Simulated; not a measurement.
What PBEsol and HSE06 cost for Na6Ag2Cl8

The system is an interface cell of composition Na6Ag2Cl8. A run at the HSE06 level (16 atoms, 4×4×1 k mesh) needed 41 s, on 7 threads of an Arm Neoverse V2. Every run below took under a minute.

Cell: 16 atoms, edges of 3.852, 3.852 and 22.466 Å, angles of 90°. Single point with forces, populations and analysis of states, run with an electronic-structure code. Settings: plane waves to 420 eV with PAW; a 4×4×1 k mesh; no spin polarisation. HSE06 took 41 s on 7 threads of an Arm Neoverse V2. Result: gap 3.32 eV, largest force 0.158 eV/Å.

Another structure of this composition, at the start: 16 atoms, edges of 3.852, 3.852 and 22.590 Å, angles of 90°. Relaxation of the atoms and part of the cell, run with an electronic-structure code. Further output: populations. Settings: plane waves to 420 eV with PAW; a 6×6×1 k mesh; no spin polarisation. PBEsol took 20 s on 7 threads of an Arm Neoverse V2. Result: gap 1.69 eV.

The HSE06 run was launched with:
    dft run in.yaml --threads 7 --pin off --max-ram 13300MiB --runs-dir r --events-out ev --progress --plain

Each time is the wall time of a single run on a host shared with other jobs, which makes it rough. The times of the program are those of a development build of December 2026. Gaps lie between the cell's highest filled and lowest empty level on the k mesh. Results belong to these settings; their convergence is not shown here.
